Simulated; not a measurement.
# C3H5Cl3N2 at 2 levels of theory: results, times and hardware

C3H5Cl3N2 (SMILES NC=C(N)C(Cl)(Cl)Cl) has 13 atoms, and is taken here as neutral and with spin multiplicity 3, which need not be its ground state. A run at the PBE0/def2-SVPD level (221 basis functions) finished in 91 s, on 2 threads of an Intel Xeon at 2.5 GHz (Skylake/Cascade Lake). Every run below took under five minutes.

Neighbour distances include: C–Cl 1.79 to 1.84 Å, C–N 1.36 to 1.43 Å, C–C 1.36 to 1.49 Å, N–H 1.01 to 1.02 Å. Single point, computed with an electronic-structure code. Settings: def2-SVPD (221 functions); unrestricted. PBE0 took 91 s on 2 threads of an Intel Xeon at 2.5 GHz (Skylake/Cascade Lake). Result: energy −1606.00956 hartree.

Another geometry was used too. Neighbour distances include: C–Cl 1.76 to 1.81 Å, C–N 1.38 to 1.42 Å, C–C 1.34 to 1.48 Å, N–H 1.01 Å. Single point, run with an electronic-structure code. Settings: def2-SVP (149 functions); unrestricted; no search from other starts. r²SCAN-D4 took 15 s on 2 threads of an Intel Xeon at 2.5 GHz (Skylake/Cascade Lake). Result: energy −1606.47413 hartree.

The PBE0/def2-SVPD run was launched with `dft run input.yaml --threads 2 --pin off --max-ram 5220MiB --events-out events.jsonl --progress --plain --runs-dir runs`.

Times are wall-clock times, each measured once on a shared host, where other jobs can slow it. The program was a development build of December 2026, and later builds may differ in speed. Unless noted, its times include a search for a lower state from other starts. Results belong to these settings; their convergence is not shown here.
